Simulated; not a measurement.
# The cost of calculations on TiZn

The system is a crystal of composition TiZn. A relaxation of cell and atoms at the r²SCAN level (4 atoms, 8×8×4 k mesh) finished in 1.7 min, on 1 thread of an Arm Neoverse V1. Every run below took under five minutes.

Starting cell: 4 atoms, space group P4/nmm, edges of 2.739, 2.739 and 8.568 Å, angles of 90°, 16.07 Å³ per atom. Relaxation of cell and atoms, computed with an electronic-structure code. Settings: plane waves to 500 eV with PAW; an 8×8×4 k mesh; no spin polarisation. r²SCAN took 1.7 min on 1 thread of an Arm Neoverse V1. Result: relaxed volume 15.38 Å³/atom, no gap.

Starting cell: 4 atoms, space group P4/nmm, edges of 2.798, 2.798 and 7.676 Å, angles of 90°, 15.03 Å³ per atom. Relaxation of cell and atoms, run with an electronic-structure code. Settings: plane waves to 420 eV with PAW; a 16×16×6 k mesh; no spin polarisation. PBEsol took 91 s on 1 thread of an Arm Neoverse V1. Result: relaxed volume 15.05 Å³/atom, no gap.

The r²SCAN run was launched with `dft run input.yaml --threads 1 --pin off --max-ram 2560MiB --backend cpu --events-out ev --progress --plain --runs-dir out`.

Each time is the wall time of a single run on a host shared with other jobs, which makes it rough. The times of the program are those of a development build of December 2026. The results hold for the settings shown, and need not be converged.
